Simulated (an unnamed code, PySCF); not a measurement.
# What CCSD(T) cost for C4H11In

C4H11In (SMILES C[CH2][InH][CH2]C) has 16 atoms, and is taken here as neutral and with spin multiplicity 1. A run at the CCSD(T)/def2-SVP level (137 basis functions) needed 24 s in the unnamed code, on 4 threads of an Arm Neoverse V2.

Neighbour distances: In–C 2.17 Å, C–C 1.52 Å, In–H 1.74 Å, C–H 1.09 to 1.10 Å. Single points, computed with the unnamed code. Settings: core potential. Each run used 4 threads of an Arm Neoverse V2.

| Method | Basis | Energy (hartree) | Correlation energy (hartree) | HOMO–LUMO gap (eV) | Dipole (D) | Wall time | Notes |
| --- | --- | --- | --- | --- | --- | --- | --- |
| LDA | def2-TZVPP (328 functions) | −347.35096 | – | 3.46 | – | 1.9 s |  |
| BLYP-D4 | def2-TZVPP (328 functions) | −349.08097 | – | 3.47 | – | 4.0 s |  |
| B97M-V | def2-TZVPP (328 functions) | −349.21434 | – | 3.81 | – | 15 s |  |
| r²SCAN-D4 | def2-TZVPP (328 functions) | −349.17622 | – | 4.05 | 0.70 | 8.0 s | also forces |
| BHLYP-D4 | def2-TZVPP (328 functions) | −349.03360 | – | 7.02 | – | 5.5 s |  |
| HSE06-D4 | def2-TZVPP (328 functions) | −349.00253 | – | 4.66 | – | 5.5 s |  |
| PBE0-D4 | def2-TZVPP (328 functions) | −349.01524 | – | 5.40 | – | 5.5 s |  |
| B2PLYP | def2-TZVPP (328 functions) | −348.83246 | – | – | – | 11 s | 8 frozen orbitals |
| MP2 | def2-TZVPP (328 functions) | −348.11927 | −1.01391 | – | – | 7.0 s | 8 frozen orbitals |
| RPA@PBE | def2-TZVPP (328 functions) | −348.70020 | −1.65325 | – | – | 14 s | 8 frozen orbitals |
| CCSD(T) | def2-SVP (137 functions) | −347.69944 | −0.77339 | – | – | 24 s | 8 frozen orbitals |

At the same numerical settings on the same kind of machine, B2PLYP/def2-TZVPP took about 5.4 times as long as LDA/def2-TZVPP, MP2/def2-TZVPP about 3.6 times and RPA@PBE/def2-TZVPP about 6.9 times. No ratio to LDA/def2-TZVPP is drawn for r²SCAN-D4/def2-TZVPP or CCSD(T)/def2-SVP, since the runs differ in settings.

Another geometry was used too. Neighbour distances: In–C 2.18 to 2.19 Å, C–C 1.52 Å, In–H 1.75 Å, C–H 1.10 Å. Single points, run with PySCF 2.14.0. Settings: density fitting; core potential. Each run used 2 threads of an Intel Xeon Platinum 8259CL (Cascade Lake).

| Method | Basis | Energy (hartree) | Correlation energy (hartree) | HOMO–LUMO gap (eV) | Dipole (D) | Notes |
| --- | --- | --- | --- | --- | --- | --- |
| PBE-D4 | def2-TZVPP (328 functions) | −348.98404 | – | 3.53 | 0.76 |  |
| r²SCAN-D4 | def2-TZVPP (328 functions) | −349.17614 | – | 4.01 | 0.73 |  |
| PBE0-D4 | def2-TZVPP (328 functions) | −349.01481 | – | 5.36 | 0.70 |  |
| B2PLYP | def2-TZVPP (328 functions) | −348.83215 | – | – | – | 8 frozen orbitals |
| MP2 | def2-TZVPP (328 functions) | −348.11796 | −1.01315 | – | – | 8 frozen orbitals |
| CCSD(T) | def2-SVP (137 functions) | −347.70061 | −0.77413 | – | – | 8 frozen orbitals |

The CCSD(T)/def2-SVP (unnamed code) run was launched with `dft run in.yaml --threads 4 --pin off --events-out ev --progress --plain --max-ram 11315MiB`.

Each time is the wall time of a single run on a shared host, where other jobs can slow it. The times of the unnamed code are those of a development build of December 2026. Unless noted, its times include a search for a lower state from other starts. The results hold for the settings shown, and need not be converged.
